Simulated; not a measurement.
# What r²SCAN and CCSD(T) cost for C5H3ClO2

C5H3ClO2 (SMILES O=C(Cl)c1ccoc1) has 11 atoms, and is taken here as neutral and with spin multiplicity 1. A run at the CCSD(T)/def2-SVP level (131 basis functions) took 20 s, on 4 threads of an Arm Neoverse V1. Every run below took under a minute.

Neighbour distances: C–Cl 1.82 Å, C–O 1.19 to 1.37 Å, C–C 1.36 to 1.46 Å, C–H 1.09 Å. Single points, computed with an electronic-structure code. Each one ran with 4 threads of an Arm Neoverse V1.
- MP2 (def2-TZVPP, 301 functions; 12 frozen orbitals): 7.8 s; energy −801.85460 hartree, correlation energy −1.42617 hartree
- CCSD(T) (def2-SVP, 131 functions; 12 frozen orbitals): 20 s; energy −801.09469 hartree, correlation energy −1.21895 hartree

No cost ratio is given, since the runs differ in settings.

Another geometry was used too. Neighbour distances: C–Cl 1.77 Å, C–O 1.19 to 1.35 Å, C–C 1.36 to 1.45 Å, C–H 1.07 Å. Single point, run with an electronic-structure code. Settings: def2-SVP (131 functions); no search from other starts. r²SCAN-D4 took 1.7 s on 4 threads of an Arm Neoverse V1. Result: energy −802.36072 hartree.

The CCSD(T)/def2-SVP run was launched with `dft run input.yaml --threads 4 --pin off --max-ram 7830MiB --events-out events.jsonl --progress --plain --runs-dir runs`.

Times are wall-clock times, each measured once on a host shared with other jobs, which makes it rough. The times of the program are those of a development build of December 2026. Unless noted, its times include a search for a lower state from other starts. Results belong to these settings; their convergence is not shown here.
